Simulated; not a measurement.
The cost of calculations on Si3H6O9

Si3H6O9 has 18 atoms, and is taken here as neutral and with spin multiplicity 1. A run at the MP2/def2-SVP level (210 basis functions) took 7.5 s, on 4 threads of an Arm Neoverse V1, building on an earlier run. Every run below took under a minute.

Neighbour distances: Si–O 1.62 to 1.72 Å, O–O 1.48 to 1.60 Å, Si–H 1.48 Å, O–H 0.97 to 0.99 Å. Single points, computed with an electronic-structure code. Settings: no search from other starts. Each one ran with 4 threads of an Arm Neoverse V1.

Method      Basis                      Energy (hartree)  Correlation energy (hartree)  HOMO–LUMO gap (eV)  Dipole (D)  Wall time  Notes
LDA         def2-TZVP (426 functions)  −1541.46249       –                             2.60                –           6.0 s      started from an earlier run
PBE-D4      def2-TZVP (426 functions)  −1548.58850       –                             2.78                –           9.5 s      started from an earlier run
r²SCAN-D4   def2-TZVP (426 functions)  −1549.32461       –                             3.46                4.02        20 s       started from an earlier run; also forces
HF          6-31G (132 functions)      −1543.70035       –                             14.78               –           1.6 s
B3LYP-D4    6-31G (132 functions)      −1548.90704       –                             4.99                –           3.8 s
PBE0-D4     def2-TZVP (426 functions)  −1548.63308       –                             6.05                –           28 s       started from an earlier run
r²SCAN0-D4  def2-TZVP (426 functions)  −1549.18761       –                             6.50                –           30 s       started from an earlier run
MP2         def2-SVP (210 functions)   −1545.37707       −1.95295                      –                   –           7.5 s      24 frozen orbitals; started from an earlier run

With matching settings and hardware, B3LYP-D4/6-31G took about 2.3 times as long as HF/6-31G. No ratio to HF/6-31G is drawn for PBE0-D4/def2-TZVP, r²SCAN0-D4/def2-TZVP or MP2/def2-SVP, since the runs differ in settings.

The MP2/def2-SVP run was launched with:
    dft run in.yaml --threads 4 --pin off --events-out ev --progress --plain --max-ram 6963MiB

Times are wall-clock times, each measured once on a shared host, where other jobs can slow it. The times of the program are those of a development build of December 2026. The results hold for the settings shown, and need not be converged.
